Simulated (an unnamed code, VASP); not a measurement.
# What PBE and r²SCAN cost for Ta4Mo4N4

The system is an interface cell of composition Ta4Mo4N4. A run at the r²SCAN+rVV10 level (12 atoms, 8×8×1 k mesh) took 57 min in VASP, with 1 MPI rank on an AMD EPYC (Zen 5).

Cell: 12 atoms, edges of 3.102, 3.102 and 25.593 Å, angles of 90°. Single point with forces and stress, run with VASP 6.6.1. Settings: plane waves to 580 eV with PAW (Mo_sv, N, Ta_pv); an 8×8×1 k mesh; no spin polarisation. r²SCAN+rVV10 took 57 min with 1 MPI rank on an AMD EPYC (Zen 5). Result: no gap, largest force 0.327 eV/Å.

The time of r²SCAN+rVV10 includes a first step with PBE, which took 15 min.

Another structure of this composition: 12 atoms, edges of 3.123, 3.123 and 25.663 Å, angles of 90°. Single point with forces, computed with the unnamed code. Settings: plane waves to 420 eV with PAW (an earlier set); a 16×16×1 k mesh; no spin polarisation; PBE. Result: no gap, largest force 0.755 eV/Å.

The forces show that the atoms are well away from equilibrium.

Each step of the r²SCAN+rVV10 run was launched with `mpirun -np 1 vasp_std > vasp.out`.

Times are wall-clock times, each measured once on a shared host, where other jobs can slow it. The unnamed code was a development build of December 2026. The results hold for the settings shown, and need not be converged.
